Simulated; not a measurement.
# Lu3Ir: results and run times by method

The system is a crystal of composition Lu3Ir. A relaxation of cell and atoms at the r²SCAN level (16 atoms, 6×4×6 k mesh) took 9.6 min, on 4 threads of an Intel Xeon Platinum 8559C (Emerald Rapids).

Starting cell: 16 atoms, space group Pnma, edges of 7.161, 9.031 and 6.235 Å, angles of 90°, 25.20 Å³ per atom. Relaxations of cell and atoms, computed with an electronic-structure code. Settings: a 6×4×6 k mesh; no spin polarisation.
- PBE (plane waves to 420 eV with PAW): 13 min on 4 threads of an Arm Neoverse V2; relaxed volume 24.93 Å³/atom, no gap
- r²SCAN (plane waves to 500 eV with PAW): 9.6 min on 4 threads of an Intel Xeon Platinum 8559C (Emerald Rapids); relaxed volume 24.52 Å³/atom, no gap

No cost ratio is given, since the runs differ in hardware and settings.

The r²SCAN run was launched with `dft run input.yaml --threads 4 --pin off --max-ram 8192MiB --backend cpu --events-out ev --progress --plain --runs-dir out`.

Each time is the wall time of a single run on a host shared with other jobs, which makes it rough. The program was a development build of December 2026, and later builds may differ in speed. The results hold for the settings shown, and need not be converged.
